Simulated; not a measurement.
# What PBE and r²SCAN cost for CoSi3

The system is a crystal of composition CoSi3. A run at the r²SCAN level (4 atoms, 12×12×12 k mesh) took 24 s, on 1 thread of an AMD EPYC 7R43 (Zen 3).

Cell: 4 atoms, space group P-62m, edges of 4.959, 4.959 and 2.584 Å, angles of 90°, 90° and 120°, 13.76 Å³ per atom. Single points with forces and stress, computed with an electronic-structure code. Settings: a 12×12×12 k mesh; no spin polarisation. Each run used 1 thread of an AMD EPYC 7R43 (Zen 3).
- PBE (plane waves to 420 eV with PAW; also bands on a path, DOS, Bader charges and populations): 81 s; no gap, pressure 0.0 GPa, largest force 0.000 eV/Å
- r²SCAN (plane waves to 500 eV with PAW): 24 s; no gap, pressure −2.9 GPa, largest force 0.196 eV/Å

No ratio is drawn from the two times, since the runs differ in settings.

The r²SCAN run was launched with `dft run input.yaml --threads 1 --pin off --max-ram 2560MiB --backend cpu --events-out ev --progress --plain --runs-dir out`.

Each time is the wall time of a single run on a shared host, where other jobs can slow it. The times of the program are those of a development build of December 2026. The results hold for the settings shown, and need not be converged.
